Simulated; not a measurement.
How long does CCSD(T) take for Si3H9F?

Si3H9F has 13 atoms, and is taken here as neutral and with spin multiplicity 1. A run at the CCSD(T)/def2-TZVPP level (283 basis functions) finished in 71 s, on 8 threads of an Arm Neoverse V2. Every run below took under five minutes.

Neighbour distances: Si–Si 2.34 to 2.35 Å, Si–H 1.48 to 1.50 Å, F–H 0.93 Å. No bond of normal length joins Si3H8 and HF, which come within 1.73 Å. The geometry need not be a minimum. Single points, computed with an electronic-structure code. Each run used 8 threads of an Arm Neoverse V2.

Method     Basis                       Energy (hartree)  Correlation energy (hartree)  HOMO–LUMO gap (eV)  Wall time  Notes
BLYP-D4    def2-TZVPP (283 functions)  −973.77289        –                             –                   1.2 s
PBE-D4     def2-TZVPP (283 functions)  −973.23532        –                             –                   1.1 s
B97M-V     def2-TZVPP (283 functions)  −973.53301        –                             –                   4.9 s
r²SCAN-D4  def2-TZVPP (283 functions)  −973.66565        –                             –                   2.2 s
HF         STO-3G (41 functions)       −960.04427        –                             –                   0.10 s
B3LYP-D4   def2-TZVPP (283 functions)  −973.88293        –                             –                   1.5 s
PBE0-D4    def2-TZVPP (283 functions)  −973.32944        –                             7.78                1.7 s
ωB97M-V    def2-TZVPP (283 functions)  −973.66614        –                             –                   4.0 s
PBE-QIDH   def2-TZVPP (283 functions)  −973.05392        –                             –                   2.9 s      16 frozen orbitals
MP2        def2-QZVPP (537 functions)  −972.28661        −0.71883                      –                   11 s       16 frozen orbitals
RPA@PBE    def2-TZVPP (283 functions)  −972.68838        −1.21638                      –                   2.7 s      16 frozen orbitals
CCSD(T)    def2-TZVPP (283 functions)  −972.29476        −0.75837                      –                   71 s       16 frozen orbitals

At the same numerical settings on the same kind of machine, PBE-QIDH/def2-TZVPP took about 2.8 times as long as PBE-D4/def2-TZVPP, RPA@PBE/def2-TZVPP about 2.5 times and CCSD(T)/def2-TZVPP about 68 times. No ratio to PBE-D4/def2-TZVPP is drawn for MP2/def2-QZVPP, since the runs differ in settings.

The CCSD(T)/def2-TZVPP run was launched with:
    dft run in.yaml --threads 8 --pin off --events-out ev --progress --plain --max-ram 19148MiB

Each time is the wall time of a single run on a host shared with other jobs, which makes it rough. The program was a development build of December 2026, and later builds may differ in speed. Unless noted, its times include a search for a lower state from other starts. Results belong to these settings; their convergence is not shown here.
